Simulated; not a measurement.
# Timings for CH6BLiOSi: HF and r²SCAN

CH6BLiOSi has 11 atoms, and is taken here as neutral and with spin multiplicity 1. A run at the r²SCAN-D4/def2-SVP level (99 basis functions) needed 2.3 s, on 2 threads of an Intel Xeon at 2.7 GHz. Every run below took under ten seconds.

Neighbour distances include: Si–O 1.85 Å, Si–C 1.93 Å, Li–Si 2.42 Å, B–O 1.32 Å. Single points, run with an electronic-structure code. Each one ran with 2 threads of an Intel Xeon at 2.7 GHz.
- r²SCAN-D4 (def2-SVP, 99 functions; no search from other starts): 2.3 s; energy −438.54733 hartree
- HF (STO-3G, 35 functions): 0.27 s; energy −432.16401 hartree

No ratio is drawn from the two times, since the runs differ in settings.

The r²SCAN-D4/def2-SVP run was launched with `dft run input.yaml --threads 2 --pin off --max-ram 4350MiB --events-out events.jsonl --progress --plain --runs-dir runs`.

Each time is the wall time of a single run on a shared host, where other jobs can slow it. The times of the program are those of a development build of December 2026. Unless noted, its times include a search for a lower state from other starts. The results hold for the settings shown, and need not be converged.
